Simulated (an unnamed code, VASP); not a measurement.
# Cs2TlF3: results and run times by method

The system is a crystal of composition Cs2TlF3. A relaxation of cell and atoms at the r²SCAN+rVV10 level (6 atoms, 4×4×6 k mesh) finished in 2.1 min in the unnamed code, on 2 threads of an Arm Neoverse V1.

Starting cell: 6 atoms, space group Cmmm, edges of 7.289, 7.289 and 4.195 Å, angles of 90°, 90° and 133.4°, 26.99 Å³ per atom. Relaxation of cell and atoms, run with the unnamed code. Further output: fields on a grid. Settings: plane waves to 500 eV with PAW; a 4×4×6 k mesh; no spin polarisation. r²SCAN+rVV10 took 2.1 min on 2 threads of an Arm Neoverse V1. Result: relaxed volume 26.77 Å³/atom, gap 3.71 eV.

The cell is the same as at the start above. Single point with forces and stress, computed with VASP 6.6.1. Settings: plane waves to 600 eV with PAW (Cs_sv, F, Tl_d); a 4×4×4 k mesh; no spin polarisation; PBEsol. Result: gap 3.45 eV, pressure 0.0 GPa, largest force 0.010 eV/Å.

The r²SCAN+rVV10 run was launched with `dft run input.yaml --threads 2 --pin off --max-ram 2211MiB --backend cpu --events-out ev --progress --plain --runs-dir out`.

Each time is the wall time of a single run on a host shared with other jobs, which makes it rough. The unnamed code was a development build of December 2026, and later builds may differ in speed. Gaps are read on the k mesh, which can miss the band edges. The results hold for the settings shown, and need not be converged.
